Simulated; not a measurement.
# CH6AlFMgSi: results and run times by method

CH6AlFMgSi has 11 atoms, and is taken here as neutral and with spin multiplicity 1. A run at the r²SCAN-D4/def2-SVP level (112 basis functions) finished in 2.5 s, on 2 threads of an Arm Neoverse V2. Every run below took under ten seconds.

Neighbour distances include: Al–Si 2.46 Å, Mg–Si 2.53 Å, Mg–Al 3.07 Å, Al–F 1.73 Å. Single points, run with an electronic-structure code. Each one ran with 2 threads of an Arm Neoverse V2.

| Method | Basis | Energy (hartree) | Wall time | Notes |
| --- | --- | --- | --- | --- |
| r²SCAN-D4 | def2-SVP (112 functions) | −873.05458 | 2.5 s | no search from other starts |
| HF | STO-3G (43 functions) | −860.59358 | 0.18 s |  |

No cost ratio is given, since the runs differ in settings.

The r²SCAN-D4/def2-SVP run was launched with `dft run input.yaml --threads 2 --pin off --max-ram 4350MiB --events-out events.jsonl --progress --plain --runs-dir runs`.

Times are wall-clock times, each measured once on a host shared with other jobs, which makes it rough. The times of the program are those of a development build of December 2026. Unless noted, its times include a search for a lower state from other starts. Results belong to these settings; their convergence is not shown here.
